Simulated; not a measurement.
# The cost of calculations on La5

La5 has 5 atoms, and is taken here with a charge of −1 and with spin multiplicity 1. A run at the CCSD(T)/def2-SVPD level (175 basis functions) needed 5.1 min, on 4 threads of an Arm Neoverse V2, building on an earlier run. Every run below took under ten minutes.

Neighbour distances: La–La 3.30 to 3.61 Å. Single points, run with an electronic-structure code. Settings: no search from other starts; core potential; started from an earlier run. Each run used 4 threads of an Arm Neoverse V2.
- PBE-D4 (def2-TZVPD, 215 functions; also forces): 8.0 s; energy −157.86780 hartree, HOMO–LUMO gap 0.10 eV
- r²SCAN-D4 (def2-TZVPD, 215 functions): 19 s; energy −157.78866 hartree, HOMO–LUMO gap 0.21 eV
- HSE06-D4 (def2-TZVPD, 215 functions): 12 s; energy −157.71289 hartree, HOMO–LUMO gap 0.51 eV
- PBE0-D4 (def2-TZVPD, 215 functions): 9.0 s; energy −157.70895 hartree, HOMO–LUMO gap 1.19 eV
- r²SCANh-D4 (def2-TZVPD, 215 functions): 18 s; energy −157.71866 hartree, HOMO–LUMO gap 0.63 eV
- CCSD(T) (def2-SVPD, 175 functions; no frozen orbitals): 5.1 min; energy −156.53694 hartree, correlation energy −1.12550 hartree

No ratio to PBE-D4/def2-TZVPD is drawn for the higher levels, since the runs differ in settings. The highest filled level lies above zero in at least one run, where the extra charge is then held only by the finite basis. The T1 diagnostic reaches 0.083, so coupled cluster is less dependable here than usual.

The CCSD(T)/def2-SVPD run was launched with `dft run in.yaml --threads 4 --pin off --events-out ev --progress --plain --max-ram 4787MiB`.

Each time is the wall time of a single run on a shared host, where other jobs can slow it. The times of the program are those of a development build of December 2026. Results belong to these settings; their convergence is not shown here.
